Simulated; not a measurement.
How long does HSE06 take for Sr7Sn7GeO24?

The system is a supercell of composition Sr7Sn7GeO24. A run at the HSE06 level (39 atoms, 1×1×1 shifted k mesh) needed 22 s, on one NVIDIA GB300 GPU and 8 threads of an Arm Neoverse V2.

Cell: 39 atoms, edges of 8.117 Å, angles of 90°, 13.71 Å³ per atom. Single point with forces, populations and analysis of states, run with an electronic-structure code. Settings: plane waves to 420 eV with PAW; a 1×1×1 shifted k mesh; no spin polarisation; symmetry off. HSE06 took 22 s on one NVIDIA GB300 GPU and 8 threads of an Arm Neoverse V2. Result: gap 0.39 eV, largest force 0.250 eV/Å.

At one k point in this cell, the results of HSE06 may be off.

Starting cell: 39 atoms, edges of 8.117 Å, angles of 90°, 13.71 Å³ per atom. Its atoms' positions may differ from those above. Relaxation of the atoms, computed with an electronic-structure code. Further output: populations. Settings: plane waves to 420 eV with PAW; a 1×1×1 shifted k mesh; no spin polarisation; symmetry off. PBEsol took 20 s on one NVIDIA GB300 GPU and 8 threads of an Arm Neoverse V2. Result: gap 0.01 eV.

The HSE06 run was launched with:
    dft run in.yaml --threads 8 --pin off --max-ram 118750MiB --runs-dir r --events-out ev --progress --plain --backend cuda --devices 0,

Each time is the wall time of a single run on a shared host, where other jobs can slow it. Other jobs may have used the GPU too. The times of the program are those of a development build of December 2026. Gaps lie between the cell's highest filled and lowest empty level on the k mesh. The 1×1×1 mesh is coarse, and a denser one would cost more. The results hold for the settings shown, and need not be converged.
